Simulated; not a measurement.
What PBE0 and CCSD(T) cost for InGeSiH2

InGeSiH2 has 5 atoms, and is taken here with a charge of +1 and with spin multiplicity 1. A run at the CCSD(T)/def2-TZVP level (147 basis functions) finished in 2.1 min, on 1 thread of an Arm Neoverse N1.

Neighbour distances: In–Si 3.12 Å, Ge–Si 2.28 Å, Ge–H 1.86 Å, Si–H 1.64 Å. Single points, run with an electronic-structure code. Settings: core potential. Hardware for each run: 1 thread of an Arm Neoverse N1.

Method   Basis                       Energy (hartree)  Correlation energy (hartree)  HOMO–LUMO gap (eV)  Wall time  Notes
PBE0     def2-TZVPD (171 functions)  −2557.20115       –                             3.63                21 s       also forces
CCSD(T)  def2-TZVP (147 functions)   −2555.07218       −0.63611                      –                   2.1 min    18 frozen orbitals

No cost ratio is given, since the runs differ in settings.

The CCSD(T)/def2-TZVP run was launched with:
    dft run input.yaml --threads 1 --pin off --max-ram 2610MiB --events-out events.jsonl --progress --plain --runs-dir runs

Each time is the wall time of a single run on a host shared with other jobs, which makes it rough. The times of the program are those of a development build of December 2026. Unless noted, its times include a search for a lower state from other starts. The results hold for the settings shown, and need not be converged.
